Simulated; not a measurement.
# What PBE and CCSD(T) cost for C2H8B2F2

C2H8B2F2 has 14 atoms, and is taken here with a charge of +1 and with spin multiplicity 2. A run at the CCSD(T)/def2-TZVPP level (298 basis functions) needed 44 s, on one NVIDIA H100 GPU and 2 threads of an AMD EPYC 7R13 (Zen 3). Every run below took under a minute.

Neighbour distances: B–F 1.55 Å, B–C 1.56 Å, C–H 1.09 Å, B–H 1.19 Å. Single points, run with an electronic-structure code. Settings: unrestricted. Each one ran with one NVIDIA H100 GPU and 2 threads of an AMD EPYC 7R13 (Zen 3).

| Method | Basis | Energy (hartree) | Correlation energy (hartree) | Wall time | Notes |
| --- | --- | --- | --- | --- | --- |
| PBE-D4 | def2-TZVPP (298 functions) | −329.87810 | – | 6.5 s |  |
| r²SCAN-D4 | def2-TZVPP (298 functions) | −330.09779 | – | 9.0 s |  |
| B3LYP-D4 | def2-TZVPP (298 functions) | −330.28060 | – | 4.7 s |  |
| PBE0-D4 | def2-TZVPP (298 functions) | −329.88869 | – | 4.1 s |  |
| ωB97M-V | def2-TZVPP (298 functions) | −330.10736 | – | 9.1 s |  |
| B2PLYP | def2-TZVPP (298 functions) | −330.00347 | – | 7.5 s | 6 frozen orbitals |
| MP2 | def2-QZVPP (582 functions) | −329.60861 | −1.13525 | 22 s | 6 frozen orbitals |
| CCSD(T) | def2-TZVPP (298 functions) | −329.61161 | −1.15352 | 44 s | 6 frozen orbitals |

No ratio to PBE-D4/def2-TZVPP is drawn for the higher levels, because of different settings or searches for a lower state. The T1 diagnostic reaches 0.068, so coupled cluster is less dependable here than usual.

The CCSD(T)/def2-TZVPP run was launched with `dft run in.yaml --threads 2 --pin off --events-out ev --progress --plain --max-ram 22528MiB --backend cuda --devices 0, --max-vram 18GiB`.

Times are wall-clock times, each measured once on a host shared with other jobs, which makes it rough. Other jobs may have used the GPU too. The times of the program are those of a development build of December 2026. Unless noted, its times include a search for a lower state from other starts. Results belong to these settings; their convergence is not shown here.
